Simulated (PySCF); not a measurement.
# What PW91 and PBE0 cost for C3H3F3OP2

C3H3F3OP2 (SMILES CC(=O)P=PC(F)(F)F) has 12 atoms, and is taken here as neutral and with spin multiplicity 1. A TDDFT calculation at the PBE0/def2-SVPD level (224 basis functions) finished in 47 s in PySCF, on 1 thread of an Intel Xeon Platinum 8259CL (Cascade Lake). Every run below took under a minute.

Neighbour distances include: P–P 2.03 Å, C–P 1.89 to 1.92 Å, C–F 1.33 to 1.35 Å, C–O 1.20 Å. TDDFT calculations with polarisability, run with PySCF 2.14.0 (with in-house routines). Settings: density fitting.

| Method | Basis | Lowest singlet excitation (eV) | HOMO–LUMO gap (eV) | Wall time | Hardware | Notes |
| --- | --- | --- | --- | --- | --- | --- |
| PW91 | 6-31G (95 functions) | 1.97 | 1.74 | 12 s | 1 thread, AMD EPYC 9B45 (Zen 5) | 6 singlets and 5 triplets |
| PBE0 | def2-SVPD (224 functions) | 2.62 | 3.93 | 47 s | 1 thread, Intel Xeon Platinum 8259CL (Cascade Lake) | 6 singlets and 2 triplets |

No cost ratio is given, since the runs differ in hardware and settings.

Each time is the wall time of a single run on a host shared with other jobs, which makes it rough. Results belong to these settings; their convergence is not shown here.
